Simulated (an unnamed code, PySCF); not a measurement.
C7H7F: results and run times by method

C7H7F (SMILES Cc1ccccc1F) has 15 atoms, and is taken here as neutral and with spin multiplicity 1. A run at the RPA@PBE/def2-TZVPP level (346 basis functions) needed 14 s in the unnamed code, on 4 threads of an Arm Neoverse V2.

Neighbour distances: C–F 1.34 Å, C–C 1.38 to 1.49 Å, C–H 1.08 to 1.09 Å. Single points, run with the unnamed code. Each one ran with 4 threads of an Arm Neoverse V2.

Method        Basis                       Energy (hartree)  Correlation energy (hartree)  HOMO–LUMO gap (eV)  Dipole (D)  Wall time  Notes
BLYP-D4       def2-TZVPP (346 functions)  −370.84843        –                             4.72                –           4.2 s
revPBE-D4     def2-TZVPP (346 functions)  −370.88240        –                             4.75                –           4.3 s
B97M-V        def2-TZVPP (346 functions)  −370.93010        –                             5.16                –           18 s
r²SCAN-D4     def2-TZVPP (346 functions)  −370.75036        –                             5.09                1.08        10 s       also forces
CAM-B3LYP-D4  def2-TZVPP (346 functions)  −370.78194        –                             8.98                –           7.5 s
HSE06-D4      def2-TZVPP (346 functions)  −370.51571        –                             5.91                –           7.0 s
PBE0-D4       def2-TZVPP (346 functions)  −370.53617        –                             6.68                –           6.5 s
B2PLYP        def2-TZVPP (346 functions)  −370.64994        –                             –                   –           14 s       8 frozen orbitals
MP2           def2-TZVPP (346 functions)  −370.09545        −1.36140                      –                   –           12 s       8 frozen orbitals
RPA@PBE       def2-TZVPP (346 functions)  −370.80375        −2.14314                      –                   –           14 s       8 frozen orbitals
CCSD(T)       def2-SVP (147 functions)    −369.50982        −1.19332                      –                   –           38 s       8 frozen orbitals

At the same numerical settings on the same kind of machine, B2PLYP/def2-TZVPP took about 3.4 times as long as BLYP-D4/def2-TZVPP, MP2/def2-TZVPP about 2.8 times and RPA@PBE/def2-TZVPP about 3.4 times. No ratio to BLYP-D4/def2-TZVPP is drawn for r²SCAN-D4/def2-TZVPP or CCSD(T)/def2-SVP, since the runs differ in settings.

Neighbour distances: C–F 1.34 Å, C–C 1.38 to 1.49 Å, C–H 1.08 to 1.09 Å. NMR calculations, run with PySCF 2.14.0 (with in-house routines). Settings: pcSseg-2 (386 functions); density fitting. Each one ran with 2 threads of an AMD EPYC.

Method  Mean C shielding (ppm)  Mean H shielding (ppm)  HOMO–LUMO gap (eV)
KT3     69.4                    26.56                   4.79
B97-2   64.4                    26.43                   6.38

The RPA@PBE/def2-TZVPP run was launched with:
    dft run in.yaml --threads 4 --pin off --events-out ev --progress --plain --max-ram 11315MiB

Times are wall-clock times, each measured once on a host shared with other jobs, which makes it rough. The times of the unnamed code are those of a development build of December 2026. Unless noted, its times include a search for a lower state from other starts. Results belong to these settings; their convergence is not shown here.
